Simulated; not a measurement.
# The cost of calculations on CH7Ge2

CH7Ge2 has 10 atoms, and is taken here with a charge of +1 and with spin multiplicity 1. A run at the CCSD(T)/def2-SVP level (113 basis functions) took 15 s, on 2 threads of an Arm Neoverse V1. Every run below took under a minute.

Neighbour distances: Ge–Ge 2.80 Å, Ge–C 1.96 Å, Ge–H 1.52 to 1.60 Å, C–H 1.10 to 1.11 Å. Single points, run with an electronic-structure code. Each run used 2 threads of an Arm Neoverse V1.
- MP2 (def2-TZVPP, 225 functions; 19 frozen orbitals): 6.6 s; energy −4193.07633 hartree, correlation energy −0.67488 hartree
- CCSD(T) (def2-SVP, 113 functions; 19 frozen orbitals): 15 s; energy −4192.47171 hartree, correlation energy −0.64709 hartree

No ratio is drawn from the two times, since the runs differ in settings.

The CCSD(T)/def2-SVP run was launched with `dft run input.yaml --threads 2 --pin off --max-ram 4350MiB --events-out events.jsonl --progress --plain --runs-dir runs`.

Each time is the wall time of a single run on a host shared with other jobs, which makes it rough. The times of the program are those of a development build of December 2026. Unless noted, its times include a search for a lower state from other starts. The results hold for the settings shown, and need not be converged.
